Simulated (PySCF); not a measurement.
# What CAM-B3LYP and PBE0 cost for C8H12AsN

C8H12AsN (SMILES c1ccn(C2CCC[AsH]2)c1) has 22 atoms, and is taken here as neutral and with spin multiplicity 1. An NMR calculation at the PBE0/pcSseg-1 level (254 basis functions) finished in 67 s in PySCF, on 1 thread of an Arm Neoverse V2.

Neighbour distances include: C–As 2.00 to 2.01 Å, C–N 1.37 to 1.45 Å, C–C 1.38 to 1.53 Å, As–H 1.53 Å. NMR calculations, computed with PySCF 2.14.0 (with in-house routines). Settings: pcSseg-1 (254 functions); density fitting. Each run used 1 thread of an Arm Neoverse V2.

| Method | Mean C shielding (ppm) | Mean H shielding (ppm) | HOMO–LUMO gap (eV) | Wall time | Notes |
| --- | --- | --- | --- | --- | --- |
| CAM-B3LYP | 101.5 | 27.67 | 8.41 | 92 s |  |
| PBE0 | 105.1 | 27.43 | 6.42 | 67 s | continuum solvent, chloroform |

No cost ratio is given, since the runs differ in settings.

Times are wall-clock times, each measured once on a host shared with other jobs, which makes it rough. The results hold for the settings shown, and need not be converged.
